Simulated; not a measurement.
What r²SCAN and CCSD(T) cost for C2H11GaGeSi

C2H11GaGeSi (SMILES [SiH3][CH2][GaH][CH2][GeH3]) has 16 atoms, and is taken here as neutral and with spin multiplicity 1. A run at the CCSD(T)/def2-SVP level (165 basis functions) finished in 60 s, on 2 threads of an Intel Xeon Platinum 8488C (Sapphire Rapids). Every run below took under five minutes.

Neighbour distances include: Ge–C 1.96 Å, Ga–C 1.96 to 1.97 Å, Si–C 1.88 Å, Ge–H 1.54 Å. Single points, run with an electronic-structure code. Each run used 2 threads of an Intel Xeon Platinum 8488C (Sapphire Rapids).

Method   Basis                       Energy (hartree)  Correlation energy (hartree)  Wall time  Notes
MP2      def2-TZVPP (354 functions)  −4370.70422       −0.98506                      18 s       25 frozen orbitals
CCSD(T)  def2-SVP (165 functions)    −4369.94601       −0.92962                      60 s       25 frozen orbitals

No cost ratio is given, since the runs differ in settings.

Another geometry was used too. Neighbour distances include: Ge–C 1.96 Å, Ga–C 2.03 to 2.04 Å, Si–C 1.90 Å, Ge–H 1.50 Å. Single point, computed with an electronic-structure code. Settings: def2-SVP (165 functions); no search from other starts. r²SCAN-D4 took 3.9 s on 2 threads of an Intel Xeon Platinum 8488C (Sapphire Rapids). Result: energy −4373.40966 hartree, HOMO–LUMO gap 4.80 eV.

The CCSD(T)/def2-SVP run was launched with:
    dft run input.yaml --threads 2 --pin off --max-ram 5220MiB --events-out events.jsonl --progress --plain --runs-dir runs

Times are wall-clock times, each measured once on a host shared with other jobs, which makes it rough. The times of the program are those of a development build of December 2026. Unless noted, its times include a search for a lower state from other starts. The results hold for the settings shown, and need not be converged.
